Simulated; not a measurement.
# The cost of calculations on NaBe

NaBe has 2 atoms, and is taken here as neutral and with spin multiplicity 4, which need not be its ground state. A run at the full CI/cc-pVTZ-DK level (64 basis functions) took 6.5 s, on 1 thread of an AMD EPYC 7B13 (Zen 3). Every run below took under five minutes.

Neighbour distances: Na–Be 2.90 Å. The geometry need not be a minimum. Single points, run with an electronic-structure code. Hardware for each run: 1 thread of an AMD EPYC 7B13 (Zen 3).

| Method | Basis | Energy (hartree) | Correlation energy (hartree) | Wall time | Notes |
| --- | --- | --- | --- | --- | --- |
| BLYP | cc-pVQZ (114 functions) | −176.86713 | – | 12 s | unrestricted |
| PBE | cc-pVQZ (114 functions) | −176.72975 | – | 13 s | unrestricted |
| r²SCAN | cc-pVQZ (114 functions) | −176.84166 | – | 17 s | unrestricted |
| HF | cc-pVQZ (114 functions) | −176.37426 | – | 4.2 s | unrestricted |
| B3LYP | cc-pVQZ (114 functions) | −176.89126 | – | 8.0 s | unrestricted |
| PBE0 | cc-pVQZ (114 functions) | −176.74885 | – | 8.5 s | unrestricted |
| ωB97M-V | cc-pVQZ (114 functions) | −176.83345 | – | 12 s | unrestricted |
| PBE-QIDH | cc-pVQZ (114 functions) | −176.64415 | – | 6.5 s | 6 frozen orbitals; unrestricted |
| MP2 | cc-pVDZ (32 functions) | −176.37662 | −0.01029 | 0.42 s | 1 frozen orbital; unrestricted |
| RPA@PBE | cc-pVQZ (114 functions) | −176.44438 | −0.08144 | 18 s | 6 frozen orbitals; unrestricted |
| SC-NEVPT2(3,5) | def2-SVPD (30 functions) | −176.30220 | – | 1.0 s | restricted open-shell; also forces |
| CCSD(T) | cc-pVQZ (114 functions) | −176.39119 | −0.01692 | 45 s | 6 frozen orbitals; unrestricted |
| CCSDT | cc-pVQZ (114 functions) | −176.39134 | −0.01706 | 1.9 min | 6 frozen orbitals; unrestricted |
| full CI | cc-pVTZ-DK (64 functions) | −176.60085 | – | 6.5 s | 6 frozen orbitals; restricted open-shell; also forces |

No ratio to PBE/cc-pVQZ is drawn for the higher levels, because of different settings or searches for a lower state. CCSDT/cc-pVQZ lies 0.15 millihartree below CCSD(T)/cc-pVQZ.

The full CI/cc-pVTZ-DK run was launched with `dft run in.yaml --threads 1 --pin off --events-out ev --progress --plain --max-ram 2393MiB`.

Each time is the wall time of a single run on a shared host, where other jobs can slow it. The program was a development build of December 2026, and later builds may differ in speed. Unless noted, its times include a search for a lower state from other starts. Results belong to these settings; their convergence is not shown here.
